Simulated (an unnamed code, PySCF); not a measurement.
# How long does CAM-B3LYP take for C3H7GeN?

C3H7GeN (SMILES C#[C][GeH2][CH2]N) has 12 atoms, and is taken here as neutral and with spin multiplicity 1. A TDDFT calculation at the CAM-B3LYP/def2-SVPD level (174 basis functions) finished in 26 s in PySCF, on 1 thread of an Arm Neoverse V2.

Neighbour distances include: Ge–C 1.90 to 1.98 Å, C–N 1.46 Å, C–C 1.20 Å, Ge–H 1.50 Å. Single points, run with the unnamed code. Each run used 2 threads of an Intel Xeon at 2.7 GHz.

| Method | Basis | Energy (hartree) | Notes |
| --- | --- | --- | --- |
| r²SCAN-D4 | def2-SVP (123 functions) | −2249.69695 | no search from other starts |
| HF | STO-3G (45 functions) | −2221.71636 |  |

Another geometry was used too. Neighbour distances include: Ge–C 1.91 to 1.96 Å, C–N 1.45 Å, C–C 1.22 Å, Ge–H 1.54 Å. TDDFT calculation with polarisability, computed with PySCF 2.14.0 (with in-house routines). Settings: def2-SVPD (174 functions); density fitting; continuum solvent, chloroform. CAM-B3LYP (6 singlets) took 26 s on 1 thread of an Arm Neoverse V2. Result: lowest singlet excitation 6.16 eV, HOMO–LUMO gap 9.39 eV.

The r²SCAN-D4/def2-SVP run was launched with `dft run input.yaml --threads 2 --pin off --max-ram 4350MiB --events-out events.jsonl --progress --plain --runs-dir runs`.

Times are wall-clock times, each measured once on a shared host, where other jobs can slow it. The unnamed code was a development build of December 2026. The results hold for the settings shown, and need not be converged.
